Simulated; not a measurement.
# Timings for Na21: PBE, RPA@PBE and more

Na21 has 21 atoms, and is taken here with a charge of −1 and with spin multiplicity 1. A run at the RPA@PBE/def2-SVP level (315 basis functions) took 12 s, on one NVIDIA H100 GPU and 2 threads of an AMD EPYC 7R13 (Zen 3), building on an earlier run. Every run below took under a minute.

Neighbour distances: Na–Na 3.40 to 4.05 Å. Single points, run with an electronic-structure code. Settings: no search from other starts. Each run used one NVIDIA H100 GPU and 2 threads of an AMD EPYC 7R13 (Zen 3).
- PBE (def2-SVP, 315 functions; started from an earlier run): 9.0 s; energy −3404.74565 hartree, HOMO–LUMO gap 0.46 eV
- r²SCAN (def2-TZVP, 672 functions; density fitting; started from an earlier run): 13 s; energy −3407.71355 hartree, HOMO–LUMO gap 0.49 eV
- HF (STO-3G, 189 functions): 4.3 s; energy −3352.31137 hartree, HOMO–LUMO gap 3.28 eV
- PBE0 (def2-SVP, 315 functions; started from an earlier run): 12 s; energy −3405.02670 hartree, HOMO–LUMO gap 1.10 eV
- MP2 (def2-SVP, 315 functions; 21 frozen orbitals; started from an earlier run): 15 s; energy −3398.16618 hartree, correlation energy −0.39777 hartree
- RPA@PBE (def2-SVP, 315 functions; 21 frozen orbitals; started from an earlier run): 12 s; energy −3398.50492 hartree, correlation energy −0.81148 hartree

No ratio to PBE/def2-SVP is drawn for the higher levels, because of different settings or a start from an earlier run. The highest filled level lies above zero in at least one run, where the extra charge is then held only by the finite basis.

The RPA@PBE/def2-SVP run was launched with `dft run in.yaml --threads 2 --pin off --events-out ev --progress --plain --max-ram 32768MiB --backend cuda --devices 0, --max-vram 18GiB`.

Times are wall-clock times, each measured once on a shared host, where other jobs can slow it. Other jobs may have used the GPU too. The program was a development build of December 2026, and later builds may differ in speed. Results belong to these settings; their convergence is not shown here.
